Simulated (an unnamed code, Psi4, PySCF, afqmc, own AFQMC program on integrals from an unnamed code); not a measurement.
# How long does AFQMC/HF take for BSiH3?

BSiH3 (SMILES B[SiH]) has 5 atoms, and is taken here as neutral and with spin multiplicity 3, which need not be its ground state. A run at the AFQMC/HF/cc-pVDZ level (47 basis functions) finished in 3.9 min in afqmc, on 1 thread of an Arm Neoverse V2, building on an earlier run.

Neighbour distances: B–Si 1.88 Å, Si–H 1.48 Å, B–H 1.18 Å. Single points, run with the unnamed code. Settings: STO-3G (17 functions); unrestricted. Each run used 1 thread of an Arm Neoverse V1.

| Method | Energy (hartree) | Correlation energy (hartree) | Notes |
| --- | --- | --- | --- |
| BLYP | −312.26764 | – |  |
| revPBE | −312.25895 | – |  |
| r²SCAN | −312.28325 | – |  |
| HF | −311.59437 | – |  |
| B3LYP | −312.33375 | – |  |
| HSE06 | −312.15953 | – |  |
| PBE0 | −312.16828 | – |  |
| B2PLYP | −312.12829 | – | 6 frozen orbitals |
| MP2 | −311.65254 | −0.05817 | 6 frozen orbitals |
| RPA@PBE | −311.73172 | −0.15269 | 6 frozen orbitals |
| CCSD(T) | −311.68022 | −0.08585 | 6 frozen orbitals |
| CCSDT | −311.68073 | −0.08636 | 6 frozen orbitals |
| CCSDT(Q) | −311.68077 | −0.08640 | 6 frozen orbitals |
| CCSDTQ | −311.68078 | −0.08642 | 6 frozen orbitals |
| full CI | −311.68078 | – | 6 frozen orbitals |

No ratio to BLYP is drawn for the higher levels, because of different settings or searches for a lower state. CCSDTQ lies 0.56 millihartree below CCSD(T).

The geometry is the same as above. Single points, computed with PySCF 2.14.0. Settings: STO-3G (17 functions); unrestricted. Each one ran with 1 thread of an Arm Neoverse V2.

| Method | Energy (hartree) | Correlation energy (hartree) | Dipole (D) | Notes |
| --- | --- | --- | --- | --- |
| PBE | −312.11226 | – | 1.94 |  |
| r²SCAN | −312.28326 | – | 1.95 |  |
| B3LYP | −312.33375 | – | 1.87 |  |
| B2PLYP | −312.12829 | – | – | 6 frozen orbitals |
| MP2 | −311.65254 | −0.05817 | – | 6 frozen orbitals |
| CISD | −311.67561 | −0.08124 | – | 6 frozen orbitals |
| CCSD(T) | −311.68022 | −0.08585 | – | 6 frozen orbitals |
| CCSDT | −311.68073 | −0.08636 | – | 6 frozen orbitals |

CCSDT lies 0.51 millihartree below CCSD(T).

The geometry is the same as above. Single points, run with Psi4 1.11. Settings: unrestricted.

| Method | Basis | Energy (hartree) | Correlation energy (hartree) | Dipole (D) | Notes |
| --- | --- | --- | --- | --- | --- |
| BLYP | pcseg-1 (47 functions) | −315.98519 | – | 0.89 |  |
| ωB97X-V | cc-pVTZ (106 functions) | −315.97792 | – | 0.87 |  |
| DSD-PBEP86 | cc-pVTZ (106 functions) | −315.69156 | – | – | 6 frozen orbitals; density fitting for correlation |
| MP2 | may-cc-pVTZ (114 functions) | −316.39694 | −0.18780 | – | 6 frozen orbitals; ZORA; density fitting; density fitting for correlation |
| MP3 | cc-pVTZ (106 functions) | −315.50102 | −0.21681 | – | 6 frozen orbitals |
| CCSD(T) | 6-31G* (40 functions) | −315.41153 | −0.16494 | – | 6 frozen orbitals; Cartesian functions |

No ratio to BLYP/pcseg-1 is drawn for the higher levels, since the runs differ in hardware or settings.

Another geometry was used too. Neighbour distances: B–Si 1.94 Å, Si–H 1.50 Å, B–H 1.19 to 1.20 Å. The geometry need not be a minimum. Single point, computed with afqmc (an in-house AFQMC program). Settings: cc-pVDZ (47 functions); unrestricted; 10 correlated electrons; integrals made beforehand. AFQMC/HF (phaseless, with the HF trial state; statistical error 1.11 millihartree) took 3.9 min on 1 thread of an Arm Neoverse V2. Result: energy −315.46457 hartree.

The AFQMC/HF/cc-pVDZ run was launched with `afqmc ham --method phaseless --trial hf --walkers 120 --populations 1 --least-time 40 --time-step 0.005 --steps-per-block 20 --equilibration-blocks 112 --max-blocks 600 --target-error 0.00114 --factor-cut 1e-05 --start spin_pure --seed 2568 --taylor-order 6`.

Times are wall-clock times, each measured once on a host shared with other jobs, which makes it rough. The unnamed code was a development build of December 2026. Results belong to these settings; their convergence is not shown here.
